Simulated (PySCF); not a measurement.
# C5H7ErS2 at 2 levels of theory: results, times and hardware

C5H7ErS2 has 15 atoms, and is taken here as neutral and with spin multiplicity 1. A run at the M06-L level (174 basis functions) needed 21 s in PySCF, on 4 threads of an Arm Neoverse V1, building on an earlier run.

Neighbour distances include: Er–S 2.58 Å, Er–C 2.61 to 2.62 Å, C–C 1.42 Å, S–H 1.35 Å. Single points with forces, computed with PySCF 2.14.0. Settings: Er lcecp-1-SVP with ECP57, C def2-SVP, H def2-SVP, S def2-SVP (174 functions); density fitting; 11 f electrons in the core, outside the multiplicity; started from an earlier run. Each run used 4 threads of an Arm Neoverse V1.

| Method | Energy (hartree) | HOMO–LUMO gap (eV) | Dipole (D) | Wall time |
| --- | --- | --- | --- | --- |
| revPBE | −1028.95649 | 3.30 | 1.43 | 13 s |
| M06-L | −1029.11570 | 4.01 | 1.27 | 21 s |

No cost ratio is given, because of a start from an earlier run.

The M06-L run was launched with `OMP_NUM_THREADS=4 python run.py`.

Times are wall-clock times, each measured once on a host shared with other jobs, which makes it rough. The results hold for the settings shown, and need not be converged.
